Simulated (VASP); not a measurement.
# Timings for CeIr3: PBE and r²SCAN

The system is a crystal of composition CeIr3. A run at the r²SCAN+U level (4 atoms, 6×6×6 k mesh) finished in 7.4 min in VASP, with 1 MPI rank on an AMD EPYC 9R14 (Zen 4). Every run below took under ten minutes.

Cell: 4 atoms, space group Pm-3m, edges of 4.166 Å, angles of 90°, 18.07 Å³ per atom. Single point, computed with VASP 6.6.1. Settings: plane waves to 500 eV with PAW (Ce, Ir); a 6×6×6 k mesh; no spin polarisation. PBE took 48 s with 1 MPI rank on an AMD EPYC 7R13 (Zen 3). Result: no gap, pressure −11.7 GPa.

Another cell: 4 atoms, space group Pm-3m, edges of 3.876 Å, angles of 90°, 14.56 Å³ per atom. Single point with populations and fields on a grid, run with VASP 6.6.1. Settings: plane waves to 800 eV with PAW (Ce, Ir); a 6×6×6 k mesh; spin-polarised. r²SCAN+U (U = 3.02 eV on Ce) took 7.4 min with 1 MPI rank on an AMD EPYC 9R14 (Zen 4). Result: no gap, pressure 51.9 GPa.

The time of r²SCAN+U includes a first step with PBE, which took 2.1 min.

Each step of the r²SCAN+U run was launched with `mpirun -np 1 vasp_std > vasp.out`.

Times are wall-clock times, each measured once on a host shared with other jobs, which makes it rough. Some runs may not have reached the lowest state. The results hold for the settings shown, and need not be converged.
